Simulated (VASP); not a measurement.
What PBEsol and r²SCAN cost for CeAg

The system is a crystal of composition CeAg. A relaxation of cell and atoms at the r²SCAN level (2 atoms, 5×5×5 k mesh) needed 6.1 min in VASP, with 1 MPI rank on an Intel Xeon Platinum 8481C (Sapphire Rapids).

Starting cell: 2 atoms, space group Pm-3m, edges of 3.757 Å, angles of 90°, 26.51 Å³ per atom. Relaxations of cell and atoms, run with VASP 6.6.1. Settings: a 5×5×5 k mesh; no spin polarisation. Each run used 1 MPI rank on an Intel Xeon Platinum 8481C (Sapphire Rapids).

Method  Basis                 Relaxed volume (Å³/atom)  Gap (eV)  Wall time
PBEsol  PAW (Ag, Ce), 500 eV  24.00                     none      74 s
r²SCAN  PAW (Ag, Ce), 800 eV  25.31                     none      6.1 min

No ratio is drawn from the two times, since the runs differ in settings. The time of r²SCAN includes a first relaxation with PBE, which took 88 s.

Each step of the r²SCAN run was launched with:
    mpirun -np 1 vasp_std > vasp.out

Times are wall-clock times, each measured once on a shared host, where other jobs can slow it. Results belong to these settings; their convergence is not shown here.
